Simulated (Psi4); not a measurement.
# How long does MP2 take for BNH5Cl?

BNH5Cl has 8 atoms, and is taken here with a charge of −1 and with spin multiplicity 2. A run at the MP2/aug-cc-pVDZ level (118 basis functions) took 32 s in Psi4, on 1 thread of an Intel Xeon Platinum 8259CL (Cascade Lake). Every run below took under five minutes.

Neighbour distances: B–Cl 1.84 Å, B–N 1.64 Å, N–H 1.02 Å, B–H 1.18 Å. Single points, computed with Psi4 1.11. Settings: aug-cc-pVDZ (118 functions); unrestricted. Hardware for each run: 1 thread of an Intel Xeon Platinum 8259CL (Cascade Lake).

| Method | Energy (hartree) | Correlation energy (hartree) | Wall time | Notes |
| --- | --- | --- | --- | --- |
| r²SCAN | −542.79844 | – | 3.3 min | also forces |
| HF | −541.60113 | – | 55 s | also forces |
| PBE0 | −542.62933 | – | 78 s |  |
| MP2 | −542.05655 | −0.45542 | 32 s | 7 frozen orbitals |

No ratio to r²SCAN is drawn for PBE0 or MP2, since the runs differ in settings. The highest filled level lies above zero in at least one run, where the extra charge is then held only by the finite basis.

The MP2 run was launched with `python job.py`.

Times are wall-clock times, each measured once on a shared host, where other jobs can slow it. The results hold for the settings shown, and need not be converged.
